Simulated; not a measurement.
C2H5Sn: results and run times by method

C2H5Sn (SMILES [CH+]=[CH][SnH3]) has 8 atoms, and is taken here with a charge of +1 and with spin multiplicity 1. A geometry optimisation at the PBE0-D4/def2-TZVP level (142 basis functions) took 12 s, on 2 threads of an Intel Xeon 6975P-C (Granite Rapids). Every run below took under a minute.

Neighbour distances at the start: Sn–C 2.65 Å, C–C 1.21 Å, Sn–H 1.68 Å, C–H 1.06 Å. Geometry optimisation, run with an electronic-structure code. Settings: def2-TZVP (142 functions); core potential. PBE0-D4 took 12 s on 2 threads of an Intel Xeon 6975P-C (Granite Rapids). Result: energy −293.07283 hartree.

Neighbour distances at the start: Sn–C 2.22 Å, C–C 1.27 Å, Sn–H 1.68 to 1.69 Å, C–H 1.06 to 1.10 Å. Geometry optimisation, computed with an electronic-structure code. Settings: def2-SVP (79 functions); core potential. PBE-D4 took 14 s on 2 threads of an Arm Neoverse V2. Result: energy −292.95598 hartree.

The PBE0-D4/def2-TZVP run was launched with:
    dft run in.yaml --threads 2 --pin off --events-out ev --progress --plain --max-ram 4352MiB

Each time is the wall time of a single run on a host shared with other jobs, which makes it rough. The program was a development build of December 2026, and later builds may differ in speed. Unless noted, its times include a search for a lower state from other starts. Results belong to these settings; their convergence is not shown here.
